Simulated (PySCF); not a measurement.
Timings for C4H10BBr: X3LYP and PBE0

C4H10BBr (SMILES CB(C)CCBr) has 16 atoms, and is taken here as neutral and with spin multiplicity 1. An NMR calculation at the PBE0/pcSseg-1 level (176 basis functions) took 17 s in PySCF, on 1 thread of an Arm Neoverse V2. Every run below took under a minute.

Neighbour distances: C–Br 1.97 Å, C–C 1.51 Å, B–C 1.57 to 1.59 Å, C–H 1.09 to 1.10 Å. NMR calculations, computed with PySCF 2.14.0 (with in-house routines). Settings: density fitting. Each run used 1 thread of an Arm Neoverse V2.

Method  Basis                        Mean C shielding (ppm)  Mean H shielding (ppm)  HOMO–LUMO gap (eV)  Wall time
PBE0    pcSseg-1 (176 functions)     157.5                   30.01                   6.97                17 s
X3LYP   aug-cc-pVDZ (241 functions)  165.1                   30.20                   6.68                30 s

No cost ratio is given, since the runs differ in settings.

Each time is the wall time of a single run on a host shared with other jobs, which makes it rough. The results hold for the settings shown, and need not be converged.
